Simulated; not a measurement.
# Sc2N2 at 3 levels of theory: results, times and hardware

Sc2N2 has 4 atoms, and is taken here with a charge of +1 and with spin multiplicity 2. A run at the PBE0-D4/def2-TZVP level (152 basis functions) took 7.0 s, on 4 threads of an Arm Neoverse V2, building on an earlier run.

Neighbour distances: Sc–Sc 2.70 Å, Sc–N 1.87 Å. Single points, computed with an electronic-structure code. Settings: def2-TZVP (152 functions); unrestricted; no search from other starts; started from an earlier run. Each run used 4 threads of an Arm Neoverse V2.
- PBE-D4: 3.1 s; energy −1630.20140 hartree
- r²SCAN-D4: 8.0 s; energy −1630.62868 hartree
- PBE0-D4: 7.0 s; energy −1630.23126 hartree

No ratio to PBE-D4 is drawn for r²SCAN-D4 or PBE0-D4, because of a start from an earlier run.

The PBE0-D4 run was launched with `dft run in.yaml --threads 4 --pin off --events-out ev --progress --plain --max-ram 3916MiB`.

Each time is the wall time of a single run on a host shared with other jobs, which makes it rough. The times of the program are those of a development build of December 2026. Results belong to these settings; their convergence is not shown here.
